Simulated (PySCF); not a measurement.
# The cost of calculations on C4H9NS

C4H9NS (SMILES CCN(C)C=S) has 15 atoms, and is taken here as neutral and with spin multiplicity 1. An NMR calculation at the PBE0/pcSseg-1 level (154 basis functions) took 20 s in PySCF, on 1 thread of an Intel Xeon Platinum 8259CL (Cascade Lake). Every run below took under a minute.

Neighbour distances: C–S 1.64 Å, C–N 1.34 to 1.45 Å, C–C 1.52 Å, C–H 1.10 Å. NMR calculation, computed with PySCF 2.14.0 (with in-house routines). Settings: pcSseg-1 (154 functions); density fitting. PBE0 took 20 s on 1 thread of an Intel Xeon Platinum 8259CL (Cascade Lake). Result: mean C shielding 111.6 ppm, mean H shielding 28.12 ppm, HOMO–LUMO gap 5.27 eV.

Another geometry was used too. Neighbour distances: C–S 1.64 Å, C–N 1.33 to 1.45 Å, C–C 1.53 Å, C–H 1.09 Å. NMR calculation, run with PySCF 2.14.0 (with in-house routines). Settings: pcSseg-1 (154 functions); density fitting. B3LYP took 20 s on 1 thread of an Intel Xeon Platinum 8175M (Skylake). Result: mean C shielding 108.1 ppm, mean H shielding 28.48 ppm, HOMO–LUMO gap 4.83 eV.

Each time is the wall time of a single run on a host shared with other jobs, which makes it rough. Results belong to these settings; their convergence is not shown here.
